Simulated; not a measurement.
# What LDA and CCSD(T) cost for CH7FSi2

CH7FSi2 (SMILES C[SiH2][SiH2]F) has 11 atoms, and is taken here as neutral and with spin multiplicity 1. A run at the CCSD(T)/def2-TZVPP level (244 basis functions) finished in 68 s, on 4 threads of an AMD EPYC 7B13 (Zen 3). Every run below took under five minutes.

Neighbour distances include: Si–Si 2.34 Å, Si–F 1.61 Å, Si–C 1.88 Å, Si–H 1.49 Å. Single points, computed with an electronic-structure code. Each one ran with 4 threads of an AMD EPYC 7B13 (Zen 3).

| Method | Basis | Energy (hartree) | Correlation energy (hartree) | HOMO–LUMO gap (eV) | Dipole (D) | Wall time | Notes |
| --- | --- | --- | --- | --- | --- | --- | --- |
| LDA | def2-TZVPP (244 functions) | −717.90469 | – | 5.32 | – | 1.1 s |  |
| BLYP-D4 | def2-TZVPP (244 functions) | −721.25551 | – | 5.54 | – | 1.6 s |  |
| B97M-V | def2-TZVPP (244 functions) | −721.10503 | – | 5.97 | – | 6.0 s |  |
| r²SCAN-D4 | def2-TZVPP (244 functions) | −721.16702 | – | 6.09 | 1.48 | 3.3 s | also forces |
| HSE06-D4 | def2-TZVPP (244 functions) | −720.87856 | – | 6.77 | – | 2.6 s |  |
| PBE0-D4 | def2-TZVPP (244 functions) | −720.89942 | – | 7.54 | – | 2.1 s |  |
| r²SCANh-D4 | def2-TZVPP (244 functions) | −721.15781 | – | 6.82 | – | 3.7 s |  |
| PBE-QIDH | def2-TZVPP (244 functions) | −720.70787 | – | – | – | 4.1 s | 12 frozen orbitals |
| MP2 | def2-QZVPP (464 functions) | −720.15705 | −0.73399 | – | – | 14 s | 12 frozen orbitals |
| RPA@PBE | def2-TZVPP (244 functions) | −720.52020 | −1.17878 | – | – | 3.6 s | 12 frozen orbitals |
| CCSD(T) | def2-TZVPP (244 functions) | −720.15273 | −0.75481 | – | – | 68 s | 12 frozen orbitals |

At the same numerical settings on the same kind of machine, PBE-QIDH/def2-TZVPP took about 3.7 times as long as LDA/def2-TZVPP, RPA@PBE/def2-TZVPP about 3.2 times and CCSD(T)/def2-TZVPP about 61 times. No ratio to LDA/def2-TZVPP is drawn for r²SCAN-D4/def2-TZVPP or MP2/def2-QZVPP, since the runs differ in settings.

The CCSD(T)/def2-TZVPP run was launched with `dft run in.yaml --threads 4 --pin off --events-out ev --progress --plain --max-ram 10444MiB`.

Each time is the wall time of a single run on a shared host, where other jobs can slow it. The times of the program are those of a development build of December 2026. Unless noted, its times include a search for a lower state from other starts. The results hold for the settings shown, and need not be converged.
